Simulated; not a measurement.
# The cost of calculations on RuSi32

The system is a supercell of composition RuSi32 with a charge of +1 per cell. A run at the HSE06 level (33 atoms, 1×1×1 shifted k mesh) needed 2.1 min, on 8 threads of an AMD EPYC 7R43 (Zen 3), building on an earlier run. Every run below took under five minutes.

Cell: 33 atoms, edges of 9.474 Å, angles of 109.5°, 19.84 Å³ per atom. Single points with forces, computed with an electronic-structure code. Settings: a 1×1×1 shifted k mesh; spin-polarised; total moment held. Each run used 8 threads of an AMD EPYC 7R43 (Zen 3).
- PBE (plane waves to 550 eV with PAW (an earlier set)): 14 s; gap 0.04 eV, largest force 0.023 eV/Å, net moment 1.00 μB
- r²SCAN (plane waves to 500 eV with PAW (an earlier set)): 24 s; gap 0.13 eV, largest force 0.154 eV/Å, net moment 1.00 μB
- HSE06 (plane waves to 420 eV with PAW (an earlier set); started from an earlier run; also populations, field gradients and analysis of states): 2.1 min; largest force 0.181 eV/Å

No ratio to PBE is drawn for r²SCAN or HSE06, since the runs differ in settings. At one k point in this cell, the results of HSE06 may be off.

The HSE06 run was launched with `dft run input.yaml --threads 8 --pin off --max-ram 18841MiB --backend cpu --events-out ev --progress --plain --runs-dir out`.

Each time is the wall time of a single run on a host shared with other jobs, which makes it rough. The times of the program are those of a development build of December 2026. With spin, its times can include a search for a lower state. Gaps lie between the cell's highest filled and lowest empty level on the k mesh. The 1×1×1 mesh is coarse, and a denser one would cost more. The results hold for the settings shown, and need not be converged.
